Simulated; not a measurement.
NHTeO: results and run times by method

NHTeO (SMILES N#[Te]O) has 4 atoms, and is taken here as neutral and with spin multiplicity 1. A run at the r²SCAN-D4/def2-SVP level (59 basis functions) finished in 2.5 s, on 1 thread of an Intel Xeon at 2.5 GHz (Skylake/Cascade Lake).

Neighbour distances: Te–O 2.02 Å, N–Te 1.78 Å, O–H 0.96 Å. Single points, computed with an electronic-structure code. Hardware for each run: 1 thread of an Intel Xeon at 2.5 GHz (Skylake/Cascade Lake).

Method     Basis                    Energy (hartree)  Wall time  Notes
r²SCAN-D4  def2-SVP (59 functions)  −398.40517        2.5 s      no search from other starts; core potential
HF         STO-3G (38 functions)    −6675.10270       1.1 s

No cost ratio is given, since the runs differ in settings.

The r²SCAN-D4/def2-SVP run was launched with:
    dft run input.yaml --threads 1 --pin off --max-ram 2610MiB --events-out events.jsonl --progress --plain --runs-dir runs

Times are wall-clock times, each measured once on a shared host, where other jobs can slow it. The times of the program are those of a development build of December 2026. Unless noted, its times include a search for a lower state from other starts. The results hold for the settings shown, and need not be converged.
